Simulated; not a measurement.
# What PBE and HSE06 cost for Zn15Te17

The system is a supercell of composition Zn15Te17 with a charge of +2 per cell. A run at the HSE06 level (32 atoms, 1×1×1 shifted k mesh) needed 2.1 min, on 8 threads of an Arm Neoverse V2, building on an earlier run.

Cell: 32 atoms, edges of 10.593 Å, angles of 109.5°, 28.60 Å³ per atom. Single points with forces, computed with an electronic-structure code. Settings: a 1×1×1 shifted k mesh; no spin polarisation. Hardware for each run: 8 threads of an Arm Neoverse V2.
- LDA (plane waves to 420 eV with PAW (an earlier set)): 8.4 s; gap 1.24 eV, largest force 0.031 eV/Å
- PBE (plane waves to 550 eV with PAW (an earlier set)): 15 s; gap 1.29 eV, largest force 0.029 eV/Å
- r²SCAN (plane waves to 500 eV with PAW (an earlier set)): 13 s; gap 1.45 eV, largest force 0.030 eV/Å
- HSE06 (plane waves to 420 eV with PAW (an earlier set); started from an earlier run; also populations and analysis of states): 2.1 min; largest force 0.206 eV/Å

No ratio to PBE is drawn for r²SCAN or HSE06, since the runs differ in settings. At one k point in this cell, the results of HSE06 may be off.

The HSE06 run was launched with `dft run input.yaml --threads 8 --pin off --max-ram 18841MiB --backend cpu --events-out ev --progress --plain --runs-dir out`.

Each time is the wall time of a single run on a shared host, where other jobs can slow it. The times of the program are those of a development build of December 2026. Gaps lie between the cell's highest filled and lowest empty level on the k mesh. The 1×1×1 mesh is coarse, and a denser one would cost more. The results hold for the settings shown, and need not be converged.
